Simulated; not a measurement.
# KNa8: results and run times by method

KNa8 has 9 atoms, and is taken here as neutral and with spin multiplicity 2. A run at the PBE0/def2-TZVP level (289 basis functions) took 3.0 min, on 4 threads of an Arm Neoverse N1. Every run below took under five minutes.

Neighbour distances: K–Na 3.73 to 4.40 Å, Na–Na 3.28 to 4.14 Å. Single points, run with an electronic-structure code. Settings: def2-TZVP (289 functions); unrestricted; no search from other starts. Each one ran with 4 threads of an Arm Neoverse N1.

| Method | Energy (hartree) | Wall time | Notes |
| --- | --- | --- | --- |
| BLYP | −1898.29691 | 81 s | started from an earlier run |
| PBE | −1897.18775 | 82 s | started from an earlier run |
| PBE0 | −1897.34059 | 3.0 min |  |

No ratio to PBE is drawn for PBE0, since the runs differ in settings.

The PBE0 run was launched with `dft run in.yaml --threads 4 --pin off --events-out ev --progress --plain --max-ram 8704MiB`.

Times are wall-clock times, each measured once on a host shared with other jobs, which makes it rough. The program was a development build of December 2026, and later builds may differ in speed. Results belong to these settings; their convergence is not shown here.
